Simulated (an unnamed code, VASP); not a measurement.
Timings for Li2ClF: PBE, G₀W₀@PBE and more

The system is a crystal of composition Li2ClF. A run at the G₀W₀@PBE level (4 atoms, 4×4×4 k mesh) finished in 2.2 min in the unnamed code, on 2 threads of an Arm Neoverse V1.

Cell: 4 atoms, space group R-3m, edges of 5.596 Å, angles of 34.2°, 12.32 Å³ per atom. Single points, computed with the unnamed code. Settings: no spin polarisation.

Method      Basis                                k mesh  Gap (eV)  Pressure (GPa)  Largest force (eV/Å)  Correlation energy (eV/atom)  Wall time  Hardware                                                 Notes
PBE         PAW, 420 eV                          6×6×6   4.86      1.5             0.023                 –                             0.42 s     4 threads, Arm Neoverse V2                               also forces and stress
r²SCAN      PAW, 500 eV                          8×8×8   5.57      0.0             0.001                 –                             8.4 s      2 threads, Intel Xeon at 2.5 GHz (Skylake/Cascade Lake)  also forces and stress
HSE06       PAW, 420 eV                          4×4×4   6.31      0.3             0.018                 –                             5.1 s      4 threads, Arm Neoverse V2                               also forces and stress
HSE06       PAW, 420 eV                          6×6×6   6.31      0.2             0.017                 –                             27 s       4 threads, Intel Xeon Platinum 8488C (Sapphire Rapids)   also forces, stress and bands on a path
RPA@PBE     norm-conserving potentials, 1320 eV  4×4×4   –         –               –                     −7.243                        9.8 min    1 × NVIDIA H100 + 2 threads, AMD EPYC 7R13 (Zen 3)       response to 313 eV, extrapolated
G₀W₀@HSE06  PAW, 420 eV                          4×4×4   8.37      –               –                     –                             1.8 min    2 threads, Arm Neoverse V1                               185 empty bands; screening to 140 eV; contour deformation
G₀W₀@LDA    PAW, 420 eV                          4×4×4   7.54      –               –                     –                             44 s       2 threads, Arm Neoverse V1                               185 empty bands; screening to 140 eV; contour deformation
G₀W₀@PBE    PAW, 420 eV                          4×4×4   7.84      –               –                     –                             2.2 min    2 threads, Arm Neoverse V1                               340 empty bands; screening to 210 eV; contour deformation

No ratio to PBE is drawn for the higher levels, since the runs differ in hardware or settings. The gap is 1.45 eV wider with HSE06 (6×6×6 mesh) than with PBE. The 8.37 eV of G₀W₀@HSE06 is a quasiparticle gap; its starting point has 6.31 eV.

The cell is the same as above. Single points, run with VASP 6.6.1. Settings: a 4×4×4 k mesh; no spin polarisation.

Method    Basis                             Gap (eV)  Largest force (eV/Å)  Hardware                                         Notes
PBE       PAW (Cl, F, Li_sv), 520 eV        4.87      0.022                 1 MPI rank, Intel Xeon 6975P-C (Granite Rapids)  also forces and stress
r²SCAN    PAW (Cl, F, Li_sv), 520 eV        5.64      0.011                 1 MPI rank, Intel Xeon 6975P-C (Granite Rapids)  also forces and stress
HSE06     PAW (Cl, F, Li_sv), 520 eV        6.31      0.016                 1 MPI rank, Intel Xeon                           also forces and stress
G₀W₀@PBE  PAW (Cl_GW, F_GW, Li_GW), 500 eV  7.77      –                     1 MPI rank, Intel Xeon                           213 bands; screening to 150 eV; PRECFOCK = Fast

From PBE to HSE06 the gap goes from 4.87 to 6.31 eV. The 7.77 eV of G₀W₀@PBE is a quasiparticle gap; its starting point has 4.84 eV.

The G₀W₀@PBE (unnamed code) run was launched with:
    dft run input.yaml --threads 2 --pin off --max-ram 3686MiB --backend cpu --events-out ev --progress --plain --runs-dir out

Times are wall-clock times, each measured once on a shared host, where other jobs can slow it. Other jobs may have used the GPU too. The unnamed code was a development build of December 2026, and later builds may differ in speed. Gaps are read on the k mesh, which can miss the band edges. Results belong to these settings; their convergence is not shown here.
